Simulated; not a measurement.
What PBE and CCSD(T) cost for C6H6CoN6

C6H6CoN6 has 19 atoms, and is taken here with a charge of +2 and with spin multiplicity 2. A run at the CCSD(T)/def2-SVP level (229 basis functions) took 29 s, on one NVIDIA H100 GPU and 2 threads of an AMD EPYC 7R13 (Zen 3), building on an earlier run.

Neighbour distances: Co–C 1.88 to 2.19 Å, C–N 1.16 Å, N–H 1.01 Å. Single points, computed with an electronic-structure code. Settings: unrestricted; no search from other starts; started from an earlier run. Each run used one NVIDIA H100 GPU and 2 threads of an AMD EPYC 7R13 (Zen 3).

Method     Basis                      Energy (hartree)  Correlation energy (hartree)  Wall time  Notes
BLYP-D4    def2-TZVP (453 functions)  −1943.09607       –                             3.1 s      density fitting
PBE-D4     def2-TZVP (453 functions)  −1942.22749       –                             3.1 s      density fitting; also forces
r²SCAN-D4  def2-TZVP (453 functions)  −1942.77036       –                             4.3 s      density fitting
PBE0-D4    def2-TZVP (453 functions)  −1942.18010       –                             3.8 s      density fitting; also forces
ωB97M-V    def2-TZVP (453 functions)  −1942.84006       –                             7.5 s      density fitting
ωB97X-V    def2-TZVP (453 functions)  −1942.74581       –                             7.0 s      density fitting
MP2        def2-TZVP (453 functions)  −1940.94910       −2.63976                      4.5 s      17 frozen orbitals
RPA@PBE    def2-TZVP (453 functions)  −1942.09508       −4.08556                      6.5 s      17 frozen orbitals
CCSD(T)    def2-SVP (229 functions)   −1939.74942       −2.26680                      29 s       17 frozen orbitals

No ratio to PBE-D4/def2-TZVP is drawn for the higher levels, because of different settings or a start from an earlier run.

The CCSD(T)/def2-SVP run was launched with:
    dft run in.yaml --threads 2 --pin off --events-out ev --progress --plain --max-ram 22528MiB --backend cuda --devices 0, --max-vram 18GiB

Each time is the wall time of a single run on a host shared with other jobs, which makes it rough. Other jobs may have used the GPU too. The times of the program are those of a development build of December 2026. Results belong to these settings; their convergence is not shown here.
